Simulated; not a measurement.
# What HF and r²SCAN cost for BSiPH4F

BSiPH4F (SMILES B[PH2+][Si]F) has 8 atoms, and is taken here with a charge of +1 and with spin multiplicity 1. A run at the r²SCAN-D4/def2-SVP level (84 basis functions) finished in 0.60 s, on 2 threads of an Intel Xeon 6975P-C (Granite Rapids). Every run below took under ten seconds.

Neighbour distances include: Si–P 2.36 Å, Si–F 1.60 Å, B–P 1.86 Å, P–H 1.38 Å. Single points, computed with an electronic-structure code. Each run used 2 threads of an Intel Xeon 6975P-C (Granite Rapids).

| Method | Basis | Energy (hartree) | HOMO–LUMO gap (eV) | Wall time | Notes |
| --- | --- | --- | --- | --- | --- |
| r²SCAN-D4 | def2-SVP (84 functions) | −757.23896 | 3.22 | 0.60 s | no search from other starts |
| HF | STO-3G (32 functions) | −747.09830 | – | 0.10 s |  |

No cost ratio is given, since the runs differ in settings.

The r²SCAN-D4/def2-SVP run was launched with `dft run input.yaml --threads 2 --pin off --max-ram 4350MiB --events-out events.jsonl --progress --plain --runs-dir runs`.

Each time is the wall time of a single run on a shared host, where other jobs can slow it. The times of the program are those of a development build of December 2026. Unless noted, its times include a search for a lower state from other starts. The results hold for the settings shown, and need not be converged.
